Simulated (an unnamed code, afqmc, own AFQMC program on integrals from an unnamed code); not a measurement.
# How long does CCSDT(Q) take for CH2Ge?

CH2Ge has 4 atoms, and is taken here with a charge of +1 and with spin multiplicity 4, which need not be its ground state. A run at the CCSDT(Q)/cc-pVTZ level (101 basis functions) took 28 s in the unnamed code, on one NVIDIA H100 GPU and 2 threads of an AMD EPYC 7R13 (Zen 3).

Neighbour distances: Ge–C 1.90 Å, Ge–H 1.59 Å, C–H 1.09 Å. Single points, run with the unnamed code.

| Method | Basis | Energy (hartree) | Correlation energy (hartree) | Wall time | Hardware | Notes |
| --- | --- | --- | --- | --- | --- | --- |
| PBE | cc-pVTZ (101 functions) | −2115.47245 | – | 7.0 s | 1 × NVIDIA H100 + 2 threads, AMD EPYC 7R13 (Zen 3) | unrestricted |
| revPBE | cc-pVTZ (101 functions) | −2115.68032 | – | 2.6 s | 1 × NVIDIA H100 + 2 threads, AMD EPYC 7R13 (Zen 3) | unrestricted |
| r²SCAN | cc-pVTZ (101 functions) | −2115.81255 | – | 3.9 s | 1 × NVIDIA H100 + 2 threads, AMD EPYC 7R13 (Zen 3) | unrestricted |
| HF | cc-pVTZ (101 functions) | −2114.01631 | – | 1.9 s | 1 thread, AMD EPYC 7R13 (Zen 3) | unrestricted |
| B3LYP | cc-pVTZ (101 functions) | −2115.89072 | – | 7.0 s | 1 × NVIDIA H100 + 2 threads, AMD EPYC 7R13 (Zen 3) | unrestricted |
| PBE0 | cc-pVTZ (101 functions) | −2115.53232 | – | 3.8 s | 1 × NVIDIA H100 + 2 threads, AMD EPYC 7R13 (Zen 3) | unrestricted |
| ωB97M-V | cc-pVTZ (101 functions) | −2115.70481 | – | 13 s | 1 × NVIDIA H100 + 2 threads, AMD EPYC 7R13 (Zen 3) | unrestricted |
| B2PLYP | cc-pVTZ (101 functions) | −2115.39368 | – | 5.5 s | 1 × NVIDIA H100 + 2 threads, AMD EPYC 7R13 (Zen 3) | 15 frozen orbitals; unrestricted |
| RPA@PBE | cc-pVTZ (101 functions) | −2114.34881 | −0.36838 | 4.5 s | 1 × NVIDIA H100 + 2 threads, AMD EPYC 7R13 (Zen 3) | 15 frozen orbitals; unrestricted |
| CCSD(T) | cc-pVTZ (101 functions) | −2114.22398 | −0.20764 | 8.5 s | 1 × NVIDIA H100 + 2 threads, AMD EPYC 7R13 (Zen 3) | 15 frozen orbitals; unrestricted |
| CCSD(T) | def2-QZVPP (206 functions) | −2114.23948 | −0.21760 | 12 s | 1 × NVIDIA H100 + 1 thread, AMD EPYC 7R13 (Zen 3) | 15 frozen orbitals; unrestricted |
| CCSDT(Q) | cc-pVTZ (101 functions) | −2114.22560 | −0.20926 | 28 s | 1 × NVIDIA H100 + 2 threads, AMD EPYC 7R13 (Zen 3) | 15 frozen orbitals; unrestricted |
| CCSDTQ | cc-pVDZ (51 functions) | −2114.10859 | −0.18154 | 50 s | 1 × NVIDIA H100 + 2 threads, AMD EPYC 7R13 (Zen 3) | 15 frozen orbitals; restricted open-shell |

No ratio to PBE/cc-pVTZ is drawn for the higher levels, because of different hardware or settings or searches for a lower state. CCSDT(Q)/cc-pVTZ lies 1.62 millihartree below CCSD(T)/cc-pVTZ.

The geometry is the same as above. Single point, computed with afqmc (an in-house AFQMC program). Settings: cc-pVDZ (51 functions); unrestricted; 9 correlated electrons; integrals made beforehand; AFQMC/CISD (phaseless, with the CISD trial state; statistical error 0.27 millihartree). Result: energy −2114.10783 hartree.

The CCSDT(Q)/cc-pVTZ run was launched with `dft run in.yaml --threads 2 --pin off --events-out ev --progress --plain --max-ram 24576MiB --backend cuda --devices 0, --max-vram 18GiB`.

Each time is the wall time of a single run on a shared host, where other jobs can slow it. Other jobs may have used the GPU too. The times of the unnamed code are those of a development build of December 2026. Unless noted, its times include a search for a lower state from other starts. Results belong to these settings; their convergence is not shown here.
